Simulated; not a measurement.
How long does r²SCAN take for C2H8B2Ca?

C2H8B2Ca has 13 atoms, and is taken here as neutral and with spin multiplicity 1. A run at the r²SCAN-D4/def2-SVP level (120 basis functions) finished in 2.9 s, on 2 threads of an Arm Neoverse V2. Every run below took under ten seconds.

Neighbour distances include: Ca–C 2.31 to 2.76 Å, Ca–B 2.35 to 2.87 Å, C–C 1.33 Å, B–C 1.50 to 1.67 Å. Single points, computed with an electronic-structure code. Hardware for each run: 2 threads of an Arm Neoverse V2.

Method     Basis                     Energy (hartree)  Wall time  Notes
r²SCAN-D4  def2-SVP (120 functions)  −807.93918        2.9 s      no search from other starts
HF         STO-3G (41 functions)     −798.02465        0.18 s

No cost ratio is given, since the runs differ in settings.

The r²SCAN-D4/def2-SVP run was launched with:
    dft run input.yaml --threads 2 --pin off --max-ram 4350MiB --events-out events.jsonl --progress --plain --runs-dir runs

Each time is the wall time of a single run on a host shared with other jobs, which makes it rough. The times of the program are those of a development build of December 2026. Unless noted, its times include a search for a lower state from other starts. The results hold for the settings shown, and need not be converged.
